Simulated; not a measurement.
# Cu3H4: results and run times by method

Cu3H4 has 7 atoms, and is taken here with a charge of +1 and with spin multiplicity 3, which need not be its ground state. A run at the PBE0-D4/def2-TZVP level (159 basis functions) finished in 9.5 s, on 4 threads of an Arm Neoverse V1. Every run below took under a minute.

Neighbour distances: Cu–Cu 2.30 to 2.47 Å, Cu–H 1.54 to 1.78 Å. Single points, computed with an electronic-structure code. Settings: def2-TZVP (159 functions); unrestricted; no search from other starts. Each one ran with 4 threads of an Arm Neoverse V1.

| Method | Energy (hartree) | Wall time | Notes |
| --- | --- | --- | --- |
| PBE-D4 | −4922.92202 | 4.4 s | started from an earlier run |
| r²SCAN-D4 | −4923.61735 | 11 s | started from an earlier run |
| PBE0-D4 | −4922.89087 | 9.5 s |  |

No ratio to PBE-D4 is drawn for r²SCAN-D4 or PBE0-D4, because of different settings or a start from an earlier run.

The PBE0-D4 run was launched with `dft run in.yaml --threads 4 --pin off --events-out ev --progress --plain --max-ram 3916MiB`.

Each time is the wall time of a single run on a shared host, where other jobs can slow it. The program was a development build of December 2026, and later builds may differ in speed. Results belong to these settings; their convergence is not shown here.
